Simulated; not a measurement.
# What PBEsol and r²SCAN cost for Cs7Ca8F24

The system is a supercell of composition Cs7Ca8F24 with a charge of +1 per cell. A run at the r²SCAN level (39 atoms, 1×1×1 shifted k mesh) took 84 s, on 2 threads of an AMD EPYC 7R13 (Zen 3). Every run below took under five minutes.

Starting cell: 39 atoms, edges of 8.989 Å, angles of 90°, 18.62 Å³ per atom. Relaxation of the atoms, computed with an electronic-structure code. Further output: populations. Settings: plane waves to 420 eV with PAW; a 1×1×1 shifted k mesh; no spin polarisation; symmetry off. PBEsol took 25 s on one NVIDIA H100 GPU and 2 threads of an AMD EPYC 7R13 (Zen 3). Result: no gap.

Cell: 39 atoms, edges of 8.989 Å, angles of 90°, 18.62 Å³ per atom. Its atoms' positions may differ from those above. Single point with forces, populations and analysis of states, run with an electronic-structure code. Settings: plane waves to 500 eV with PAW; a 1×1×1 shifted k mesh; no spin polarisation; symmetry off. r²SCAN took 84 s on 2 threads of an AMD EPYC 7R13 (Zen 3). Result: no gap, largest force 0.021 eV/Å.

The r²SCAN run was launched with `dft run in.yaml --threads 2 --pin off --max-ram 30400MiB --runs-dir r --events-out ev --progress --plain`.

Each time is the wall time of a single run on a shared host, where other jobs can slow it. Other jobs may have used the GPU too. The program was a development build of December 2026, and later builds may differ in speed. The 1×1×1 mesh is coarse, and a denser one would cost more. Results belong to these settings; their convergence is not shown here.
